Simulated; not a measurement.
# C8H21GeN at 2 levels of theory: results, times and hardware

C8H21GeN has 31 atoms, and is taken here with a charge of −1 and with spin multiplicity 2. A run at the PBE-QIDH/ANO-RCC-VTZP level (607 basis functions) finished in 56 s, on one NVIDIA H100 GPU and 11 threads of an AMD EPYC 7R13 (Zen 3). Every run below took under a minute.

Neighbour distances include: Ge–N 1.86 Å, C–N 1.48 to 1.49 Å, C–C 1.53 to 1.54 Å, Ge–H 1.53 to 1.55 Å. Single points, run with an electronic-structure code. Settings: unrestricted. Each run used one NVIDIA H100 GPU and 11 threads of an AMD EPYC 7R13 (Zen 3).

| Method | Basis | Energy (hartree) | Wall time | Notes |
| --- | --- | --- | --- | --- |
| BLYP-D3(BJ)-ATM | aug-pcseg-2 (956 functions) | −2449.29921 | 17 s | no search from other starts |
| PBE-QIDH | ANO-RCC-VTZP (607 functions) | −2470.27454 | 56 s | 18 frozen orbitals; also forces |

No ratio is drawn from the two times, since the runs differ in settings.

The PBE-QIDH/ANO-RCC-VTZP run was launched with `dft run in.yaml --threads 11 --pin off --events-out ev --progress --plain --max-ram 166912MiB --backend cuda --devices 0, --max-vram 75GiB`.

Each time is the wall time of a single run on a shared host, where other jobs can slow it. The program was a development build of December 2026, and later builds may differ in speed. Unless noted, its times include a search for a lower state from other starts. The results hold for the settings shown, and need not be converged.
